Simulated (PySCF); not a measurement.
# What PBE0 and B3LYP cost for C4H10GeSi

C4H10GeSi (SMILES C#C[CH]([GeH3])[SiH2]C) has 16 atoms, and is taken here as neutral and with spin multiplicity 1. An NMR calculation at the B3LYP/pcSseg-1 level (183 basis functions) finished in 27 s in PySCF, on 1 thread of an Intel Xeon Platinum 8488C (Sapphire Rapids). Every run below took under a minute.

Neighbour distances include: Ge–C 1.98 Å, Si–C 1.87 to 1.91 Å, C–C 1.21 to 1.44 Å, Ge–H 1.54 Å. NMR calculations, computed with PySCF 2.14.0 (with in-house routines). Settings: pcSseg-1 (183 functions); density fitting. Hardware for each run: 1 thread of an Intel Xeon Platinum 8488C (Sapphire Rapids).
- B3LYP: 27 s; mean C shielding 143.2 ppm, mean H shielding 28.91 ppm, HOMO–LUMO gap 7.39 eV
- PBE0 (also field gradients): 28 s; mean C shielding 147.9 ppm, mean H shielding 28.75 ppm, HOMO–LUMO gap 7.81 eV

No ratio is drawn from the two times, since the runs differ in settings.

Each time is the wall time of a single run on a host shared with other jobs, which makes it rough. The results hold for the settings shown, and need not be converged.
